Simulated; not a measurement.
# Sn2O2Cl4: results and run times by method

The system is a sheet of composition Sn2O2Cl4. A run at the r²SCAN level (8 atoms, 8×8×1 k mesh) finished in 18 min, on 1 thread of an Intel Xeon at 2.5 GHz (Skylake/Cascade Lake).

Cell: 8 atoms, edges of 3.696, 3.866 and 44.942 Å, angles of 90°. Single points with forces and stress, run with an electronic-structure code. Settings: no spin polarisation. Each run used 1 thread of an Intel Xeon at 2.5 GHz (Skylake/Cascade Lake).

| Method | Basis | k mesh | Gap (eV) | Largest force (eV/Å) | Wall time | Notes |
| --- | --- | --- | --- | --- | --- | --- |
| PBE-D3(BJ) | PAW, 420 eV | 4×4×1 | 1.62 | 0.004 | 34 s |  |
| r²SCAN | PAW, 500 eV | 8×8×1 | 2.17 | 0.255 | 18 min | also bands on a path, DOS, Bader charges, populations and fields on a grid |

No cost ratio is given, since the runs differ in settings.

The r²SCAN run was launched with `dft run input.yaml --threads 1 --pin off --max-ram 2560MiB --backend cpu --events-out ev --progress --plain --runs-dir out`.

Each time is the wall time of a single run on a shared host, where other jobs can slow it. The program was a development build of December 2026, and later builds may differ in speed. Gaps are read on the k mesh, which can miss the band edges. The results hold for the settings shown, and need not be converged.
